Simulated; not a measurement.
# MgGa15P15O: results and run times by method

The system is a supercell of composition MgGa15P15O with a charge of −1 per cell. A run at the HSE06 level (32 atoms, 1×1×1 shifted k mesh) took 40 s, on one NVIDIA H100 GPU and 2 threads of an AMD EPYC 7R13 (Zen 3), building on an earlier run. Every run below took under a minute.

Cell: 32 atoms, edges of 9.442 Å, angles of 109.5°, 20.25 Å³ per atom. Single points with forces, run with an electronic-structure code. Settings: a 1×1×1 shifted k mesh; spin-polarised; total moment held. Each one ran with one NVIDIA H100 GPU and 2 threads of an AMD EPYC 7R13 (Zen 3).

| Method | Basis | Gap (eV) | Largest force (eV/Å) | Net moment (μB) | Wall time | Notes |
| --- | --- | --- | --- | --- | --- | --- |
| PBE | PAW (an earlier set), 550 eV | 0.19 | 0.027 | 1.00 | 2.9 s |  |
| r²SCAN | PAW (an earlier set), 500 eV | 0.29 | 0.168 | 1.00 | 3.1 s |  |
| HSE06 | PAW (an earlier set), 420 eV | 0.64 | 0.122 | 1.00 | 40 s | started from an earlier run; also populations, field gradients and analysis of states |

No ratio to PBE is drawn for r²SCAN or HSE06, since the runs differ in settings. At one k point in this cell, the results of HSE06 may be off.

Each time is the wall time of a single run on a host shared with other jobs, which makes it rough. Other jobs may have used the GPU too. The times of the program are those of a development build of December 2026. With spin, its times can include a search for a lower state. Gaps lie between the cell's highest filled and lowest empty level on the k mesh. The 1×1×1 mesh is coarse, and a denser one would cost more. Results belong to these settings; their convergence is not shown here.
